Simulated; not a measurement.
# MoCrB4: results and run times by method

The system is a crystal of composition MoCrB4. A run at the r²SCAN level (6 atoms, 12×12×6 k mesh) finished in 3.5 min, on 1 thread of an AMD EPYC (Zen 3).

Cell: 6 atoms, space group P6/mmm, edges of 3.018, 3.018 and 6.317 Å, angles of 90°, 90° and 120°, 8.30 Å³ per atom. Single points with forces, stress, bands on a path, DOS, Bader charges, populations and fields on a grid, computed with an electronic-structure code. Settings: a 12×12×6 k mesh; spin-polarised. Each one ran with 1 thread of an AMD EPYC (Zen 3).

| Method | Basis | Gap (eV) | Pressure (GPa) | Largest force (eV/Å) | Net moment (μB) | Wall time | Notes |
| --- | --- | --- | --- | --- | --- | --- | --- |
| PBE | PAW, 420 eV | none | 0.0 | 0.000 | 1.90 | 2.0 min | started from an earlier run |
| r²SCAN | PAW, 500 eV | none | −0.6 | 0.108 | 2.11 | 3.5 min |  |

No cost ratio is given, since the runs differ in settings.

The r²SCAN run was launched with `dft run input.yaml --threads 1 --pin off --max-ram 2560MiB --backend cpu --events-out ev --progress --plain --runs-dir out`.

Each time is the wall time of a single run on a shared host, where other jobs can slow it. The times of the program are those of a development build of December 2026. With spin, its times can include a search for a lower state. Some runs may not have reached the lowest state. The results hold for the settings shown, and need not be converged.
